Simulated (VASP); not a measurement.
What LDA and r²SCAN cost for Co14Al

The system is a supercell of composition Co14Al. A run at the r²SCAN level (15 atoms, 4×4×2 k mesh) took 62 min in VASP, with 1 MPI rank on an Intel Xeon.

Cell: 15 atoms, edges of 4.985, 4.985 and 8.065 Å, angles of 90°, 90° and 120°, 11.57 Å³ per atom. Single points with forces, stress and populations, computed with VASP 6.6.1. Settings: a 4×4×2 k mesh; spin-polarised. Hardware for each run: 1 MPI rank on an Intel Xeon.

Method  Basis                 Gap (eV)  Pressure (GPa)  Largest force (eV/Å)  Net moment (μB)  Wall time  Notes
LDA     PAW (Al, Co), 520 eV  none      −18.2           0.148                 20.70            32 min
PBEsol  PAW (Al, Co), 520 eV  none      −11.1           0.128                 21.23            24 min
r²SCAN  PAW (Al, Co), 580 eV  none      −5.1            0.256                 24.09            62 min     also fields on a grid

No ratio to LDA is drawn for r²SCAN, since the runs differ in settings. The time of r²SCAN includes a first step with PBE, which took 21 min.

Each step of the r²SCAN run was launched with:
    mpirun -np 1 vasp_std > vasp.out

Times are wall-clock times, each measured once on a shared host, where other jobs can slow it. Results belong to these settings; their convergence is not shown here.
